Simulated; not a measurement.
# K2I: results and run times by method

K2I has 3 atoms, and is taken here as neutral and with spin multiplicity 4, which need not be its ground state. A run at the CCSD(T)/def2-TZVPP level (116 basis functions) took 14 s, on 4 threads of an Arm Neoverse V1, building on an earlier run.

No bond of normal length joins K, K and I, which come within 5.02 Å. Single points, computed with an electronic-structure code. Settings: unrestricted; no search from other starts. Each run used 4 threads of an Arm Neoverse V1.

| Method | Basis | Energy (hartree) | Correlation energy (hartree) | Wall time | Notes |
| --- | --- | --- | --- | --- | --- |
| BLYP-D4 | def2-TZVP (116 functions) | −1497.46178 | – | 4.2 s | core potential; started from an earlier run |
| PBE-D4 | def2-TZVP (116 functions) | −1497.06071 | – | 4.4 s | core potential; started from an earlier run |
| B97M-V | def2-TZVP (116 functions) | −1497.18190 | – | 24 s | core potential; started from an earlier run |
| r²SCAN-D4 | def2-TZVP (116 functions) | −1497.54223 | – | 11 s | core potential; started from an earlier run |
| HF | STO-3G (53 functions) | −8036.83334 | – | 0.40 s |  |
| r²SCAN0-D4 | def2-TZVP (116 functions) | −1497.52455 | – | 16 s | core potential; started from an earlier run |
| r²SCANh-D4 | def2-TZVP (116 functions) | −1497.53519 | – | 13 s | core potential; started from an earlier run |
| ωB97X-V | def2-TZVP (116 functions) | −1497.31153 | – | 28 s | core potential; started from an earlier run |
| MP2 | def2-TZVP (116 functions) | −1495.75163 | −0.78943 | 1.8 s | 14 frozen orbitals; core potential; started from an earlier run |
| RPA@PBE | def2-TZVP (116 functions) | −1496.05285 | −1.10831 | 5.0 s | 14 frozen orbitals; core potential; started from an earlier run |
| CCSD(T) | def2-TZVPP (116 functions) | −1495.76555 | −0.80335 | 14 s | 14 frozen orbitals; core potential; started from an earlier run |

No ratio to PBE-D4/def2-TZVP is drawn for the higher levels, because of different settings or a start from an earlier run.

The CCSD(T)/def2-TZVPP run was launched with `dft run in.yaml --threads 4 --pin off --events-out ev --progress --plain --max-ram 3916MiB`.

Times are wall-clock times, each measured once on a shared host, where other jobs can slow it. The times of the program are those of a development build of December 2026. Results belong to these settings; their convergence is not shown here.
